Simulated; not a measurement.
# CGeO: results and run times by method

CGeO (SMILES [O-][C]#[Ge]) has 3 atoms, and is taken here with a charge of −1 and with spin multiplicity 2. A run at the CCSD(T)/def2-SVPD level (81 basis functions) finished in 16 s, on 1 thread of an Arm Neoverse V1. Every run below took under a minute.

Neighbour distances: Ge–C 1.84 Å, C–O 1.20 Å. Single points, computed with an electronic-structure code. Settings: unrestricted. Each run used 1 thread of an Arm Neoverse V1.

| Method | Basis | Energy (hartree) | Correlation energy (hartree) | Wall time | Notes |
| --- | --- | --- | --- | --- | --- |
| PBE0 | def2-TZVPD (131 functions) | −2189.97884 | – | 8.1 s | also forces |
| MP2 | def2-TZVPPD (131 functions) | −2188.70704 | −0.59513 | 26 s | 11 frozen orbitals |
| CCSD(T) | def2-SVPD (81 functions) | −2188.27337 | −0.55772 | 16 s | 11 frozen orbitals |

No ratio to PBE0/def2-TZVPD is drawn for MP2/def2-TZVPPD or CCSD(T)/def2-SVPD, since the runs differ in settings. The highest filled level lies above zero in at least one run, where the extra charge is then held only by the finite basis. ⟨S²⟩ of the unrestricted determinant reaches 1.21, against 0.75 for a pure spin state. The T1 diagnostic reaches 0.052, so coupled cluster is less dependable here than usual.

Another geometry was used too. Neighbour distances: Ge–C 1.76 Å, C–O 1.26 Å. Single point, run with an electronic-structure code. Settings: def2-SVPD (81 functions); unrestricted; no search from other starts. r²SCAN-D4 took 3.9 s on 1 thread of an Arm Neoverse V1. Result: energy −2189.91385 hartree.

The CCSD(T)/def2-SVPD run was launched with `dft run input.yaml --threads 1 --pin off --max-ram 2610MiB --events-out events.jsonl --progress --plain --runs-dir runs`.

Times are wall-clock times, each measured once on a host shared with other jobs, which makes it rough. The program was a development build of December 2026, and later builds may differ in speed. Unless noted, its times include a search for a lower state from other starts. Results belong to these settings; their convergence is not shown here.
